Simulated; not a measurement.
# Timings for C2H8N2Sn: HF and r²SCAN

C2H8N2Sn (SMILES NCC[NH][SnH]) has 13 atoms, and is taken here as neutral and with spin multiplicity 1. A run at the r²SCAN-D4/def2-SVP level (122 basis functions) took 3.6 s, on 2 threads of an Arm Neoverse V1.

Neighbour distances include: Sn–N 2.04 Å, C–N 1.44 to 1.46 Å, C–C 1.52 Å, Sn–H 1.88 Å. Single points, computed with an electronic-structure code. Hardware for each run: 2 threads of an Arm Neoverse V1.
- r²SCAN-D4 (def2-SVP, 122 functions; no search from other starts; core potential): 3.6 s; energy −404.62874 hartree, HOMO–LUMO gap 2.27 eV
- HF (STO-3G, 55 functions): 0.60 s; energy −6150.18717 hartree

No cost ratio is given, since the runs differ in settings.

The r²SCAN-D4/def2-SVP run was launched with `dft run input.yaml --threads 2 --pin off --max-ram 5220MiB --events-out events.jsonl --progress --plain --runs-dir runs`.

Times are wall-clock times, each measured once on a host shared with other jobs, which makes it rough. The program was a development build of December 2026, and later builds may differ in speed. Unless noted, its times include a search for a lower state from other starts. The results hold for the settings shown, and need not be converged.
